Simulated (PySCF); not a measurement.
# What mPW1PW91 and PBE0 cost for C8H24S4Si4

C8H24S4Si4 (SMILES C[Si]1(C)S[Si](C)(C)S[Si](C)(C)S[Si](C)(C)S1) has 40 atoms, and is taken here as neutral and with spin multiplicity 1. An NMR calculation at the PBE0/pcSseg-2 level (968 basis functions) took 99 s in PySCF, on 4 threads of an Arm Neoverse V2.

Neighbour distances: Si–S 2.15 to 2.17 Å, Si–C 1.87 Å, C–H 1.10 Å. NMR calculations, computed with PySCF 2.14.0 (with in-house routines). Settings: pcSseg-2 (968 functions); density fitting. Each one ran with 4 threads of an Arm Neoverse V2.

| Method | Mean C shielding (ppm) | Mean H shielding (ppm) | HOMO–LUMO gap (eV) | Wall time |
| --- | --- | --- | --- | --- |
| PBE0 | 175.2 | 30.64 | 6.80 | 99 s |
| mPW1PW91 | 174.7 | 30.69 | 6.83 | 93 s |

No cost ratio is given, since the runs differ in settings.

Times are wall-clock times, each measured once on a host shared with other jobs, which makes it rough. The results hold for the settings shown, and need not be converged.
